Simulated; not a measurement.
# What PBE and CCSD(T) cost for CH7FGeSi

CH7FGeSi (SMILES C[SiH2][GeH2][F]) has 11 atoms, and is taken here as neutral and with spin multiplicity 1. A run at the CCSD(T)/def2-TZVPP level (250 basis functions) took 2.6 min, on 4 threads of an Arm Neoverse V2.

Neighbour distances include: Ge–Si 2.39 Å, Ge–F 1.76 Å, Si–C 1.87 Å, Ge–H 1.54 Å. Single points, computed with an electronic-structure code. Each run used 4 threads of an Arm Neoverse V2.

| Method | Basis | Energy (hartree) | Correlation energy (hartree) | HOMO–LUMO gap (eV) | Dipole (D) | Wall time | Notes |
| --- | --- | --- | --- | --- | --- | --- | --- |
| PBE-D4 | def2-TZVPP (250 functions) | −2508.14797 | – | 5.54 | 2.14 | 2.3 s | also forces |
| r²SCAN-D4 | def2-TZVPP (250 functions) | −2508.66778 | – | 6.11 | 2.23 | 4.5 s | also forces |
| B3LYP-D4 | def2-TZVPP (250 functions) | −2508.85854 | – | 7.18 | 2.29 | 4.3 s | also forces |
| PBE0-D4 | def2-TZVPP (250 functions) | −2508.24247 | – | 7.59 | – | 2.8 s |  |
| ωB97X-V | def2-TZVPP (250 functions) | −2508.49003 | – | 11.88 | – | 7.5 s |  |
| B2PLYP | def2-TZVPP (250 functions) | −2508.18332 | – | – | – | 4.7 s | 16 frozen orbitals |
| MP2 | def2-QZVPP (483 functions) | −2506.98137 | −1.12382 | – | – | 20 s | 16 frozen orbitals |
| CCSD(T) | def2-TZVPP (250 functions) | −2506.68447 | −0.88507 | – | – | 2.6 min | 16 frozen orbitals |

On like hardware and at like settings, r²SCAN-D4/def2-TZVPP took about 2.0 times as long as PBE-D4/def2-TZVPP, and B3LYP-D4/def2-TZVPP about 1.9 times. No ratio to PBE-D4/def2-TZVPP is drawn for the other higher levels, since the runs differ in settings.

The CCSD(T)/def2-TZVPP run was launched with `dft run in.yaml --threads 4 --pin off --events-out ev --progress --plain --max-ram 10444MiB`.

Each time is the wall time of a single run on a shared host, where other jobs can slow it. The program was a development build of December 2026, and later builds may differ in speed. Unless noted, its times include a search for a lower state from other starts. The results hold for the settings shown, and need not be converged.
